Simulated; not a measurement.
# What HF and r²SCAN cost for CH7BSiSn

CH7BSiSn has 11 atoms, and is taken here as neutral and with spin multiplicity 1. A run at the r²SCAN-D4/def2-SVP level (107 basis functions) needed 2.0 s, on 2 threads of an Arm Neoverse V2. Every run below took under ten seconds.

Neighbour distances include: Sn–C 2.30 Å, Si–C 1.91 Å, B–C 1.53 Å, Sn–H 1.84 Å. Single points, run with an electronic-structure code. Hardware for each run: 2 threads of an Arm Neoverse V2.
- r²SCAN-D4 (def2-SVP, 107 functions; no search from other starts; core potential): 2.0 s; energy −570.77228 hartree
- HF (STO-3G, 53 functions): 0.38 s; energy −6314.69870 hartree

No ratio is drawn from the two times, since the runs differ in settings.

The r²SCAN-D4/def2-SVP run was launched with `dft run input.yaml --threads 2 --pin off --max-ram 4350MiB --events-out events.jsonl --progress --plain --runs-dir runs`.

Times are wall-clock times, each measured once on a host shared with other jobs, which makes it rough. The program was a development build of December 2026, and later builds may differ in speed. Unless noted, its times include a search for a lower state from other starts. The results hold for the settings shown, and need not be converged.
